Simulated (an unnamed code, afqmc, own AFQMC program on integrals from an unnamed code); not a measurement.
# How long does CCSD(T) take for NO?

NO has 2 atoms, and is taken here with a charge of +1 and with spin multiplicity 5, which need not be its ground state. A run at the CCSD(T)/def2-QZVPP level (114 basis functions) finished in 16 s in the unnamed code, on 4 threads of an Arm Neoverse V2.

Neighbour distances: N–O 1.27 Å. Single points, computed with the unnamed code.

| Method | Basis | Energy (hartree) | Correlation energy (hartree) | Wall time | Hardware | Notes |
| --- | --- | --- | --- | --- | --- | --- |
| PBE | cc-pVDZ (28 functions) | −129.02329 | – | 0.83 s | 1 thread, AMD EPYC 7R13 (Zen 3) | unrestricted |
| r²SCAN | cc-pVDZ (28 functions) | −129.10934 | – | 2.2 s | 1 thread, AMD EPYC 7R13 (Zen 3) | unrestricted; also forces |
| HF | cc-pVDZ (28 functions) | −128.64800 | – | 0.25 s | 1 thread, AMD EPYC 7R13 (Zen 3) | unrestricted |
| B3LYP | cc-pVDZ (28 functions) | −129.15542 | – | 0.50 s | 1 thread, AMD EPYC 7R13 (Zen 3) | unrestricted |
| PBE0 | cc-pVDZ (28 functions) | −129.02755 | – | 0.52 s | 1 thread, AMD EPYC 7R13 (Zen 3) | unrestricted; also forces |
| ωB97M-V | cc-pVDZ (28 functions) | −129.12429 | – | 1.6 s | 1 thread, AMD EPYC 7R13 (Zen 3) | unrestricted; also forces |
| PBE-QIDH | cc-pVDZ (28 functions) | −128.97961 | – | 0.65 s | 1 thread, AMD EPYC 7R13 (Zen 3) | 2 frozen orbitals; unrestricted |
| RPA@PBE | cc-pVDZ (28 functions) | −128.99156 | −0.37565 | 1.4 s | 1 thread, AMD EPYC 7R13 (Zen 3) | 2 frozen orbitals; unrestricted |
| MRCISD+Q(8,7) | 6-31G (18 functions) | −128.70989 | – | 1.3 s | 1 thread, Arm Neoverse V1 | frozen core; restricted open-shell |
| CCSD(T) | cc-pVDZ (28 functions) | −128.87329 | −0.23372 | 1.6 s | 1 thread, AMD EPYC 7R13 (Zen 3) | 2 frozen orbitals; unrestricted; also forces |
| CCSD(T) | def2-QZVPP (114 functions) | −129.00651 | −0.31805 | 16 s | 4 threads, Arm Neoverse V2 | 2 frozen orbitals; unrestricted |
| CCSDT | STO-3G (10 functions) | −127.07441 | −0.05408 | 0.39 s | 1 thread, Arm Neoverse V1 | 2 frozen orbitals; restricted open-shell |
| CCSDT(Q) | cc-pVDZ (28 functions) | −128.87458 | −0.23500 | 7.5 s | 1 thread, AMD EPYC 7R13 (Zen 3) | 2 frozen orbitals; unrestricted |
| CCSDTQ | 6-31G (18 functions) | −128.71201 | −0.13649 | 29 s | 1 thread, Arm Neoverse V1 | 2 frozen orbitals; unrestricted |
| CCSDTQ | cc-pVDZ (28 functions) | −128.87454 | −0.23497 | 29 s | 1 × NVIDIA H100 + 2 threads, AMD EPYC 7R13 (Zen 3) | 2 frozen orbitals; unrestricted |
| full CI | 6-31G (18 functions) | −128.71195 | – | 25 s | 1 thread, Arm Neoverse V1 | 2 frozen orbitals; restricted open-shell |

No ratio to PBE/cc-pVDZ is drawn for the higher levels, because of different hardware or settings or searches for a lower state. Some correlated runs don't start from the lowest Hartree–Fock determinant. CCSDTQ/cc-pVDZ lies 1.25 millihartree below CCSD(T)/cc-pVDZ. A busy host probably lengthened the run of CCSDTQ/cc-pVDZ.

Another geometry was used too. Neighbour distances: N–O 1.40 Å. Single point, computed with afqmc (an in-house AFQMC program). Settings: 6-31G (18 functions); unrestricted; 10 correlated electrons; integrals made beforehand. AFQMC/HF (phaseless, with the HF trial state; statistical error 1.09 millihartree) result: energy −128.74746 hartree.

The geometry is the same as just above. Single points, run with the unnamed code. Settings: unrestricted. Hardware for each run: 1 thread of an AMD EPYC 7B13 (Zen 3).

| Method | Basis | Energy (hartree) | Correlation energy (hartree) | Wall time | Notes |
| --- | --- | --- | --- | --- | --- |
| PBE | 6-31G (18 functions) | −129.00614 | – | 0.82 s |  |
| MP2 | def2-SVP (28 functions) | −128.74897 | −0.17694 | 0.21 s | 2 frozen orbitals |

The CCSD(T)/def2-QZVPP run was launched with `dft run in.yaml --threads 4 --pin off --events-out ev --progress --plain --max-ram 9574MiB`.

Each time is the wall time of a single run on a shared host, where other jobs can slow it. Other jobs may have used the GPU too. The unnamed code was a development build of December 2026, and later builds may differ in speed. Unless noted, its times include a search for a lower state from other starts. Results belong to these settings; their convergence is not shown here.
